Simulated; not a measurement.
# The cost of calculations on InAlNH2F

InAlNH2F (SMILES [F][AlH-]1[NH][In+]1) has 6 atoms, and is taken here as neutral and with spin multiplicity 1. A run at the r²SCAN-D4/def2-SVP level (82 basis functions) finished in 1.4 s, on 2 threads of an Intel Xeon Platinum 8259CL (Cascade Lake).

Neighbour distances include: In–Al 3.20 Å, In–N 2.21 Å, Al–F 1.69 Å, Al–N 1.76 Å. Single points, computed with an electronic-structure code. Each one ran with 2 threads of an Intel Xeon Platinum 8259CL (Cascade Lake).

| Method | Basis | Energy (hartree) | HOMO–LUMO gap (eV) | Wall time | Notes |
| --- | --- | --- | --- | --- | --- |
| r²SCAN-D4 | def2-SVP (82 functions) | −588.25845 | 4.06 | 1.4 s | no search from other starts; core potential |
| HF | STO-3G (48 functions) | −6074.87090 | – | 0.58 s |  |

No ratio is drawn from the two times, since the runs differ in settings.

The r²SCAN-D4/def2-SVP run was launched with `dft run input.yaml --threads 2 --pin off --max-ram 4350MiB --events-out events.jsonl --progress --plain --runs-dir runs`.

Times are wall-clock times, each measured once on a shared host, where other jobs can slow it. The times of the program are those of a development build of December 2026. Unless noted, its times include a search for a lower state from other starts. The results hold for the settings shown, and need not be converged.
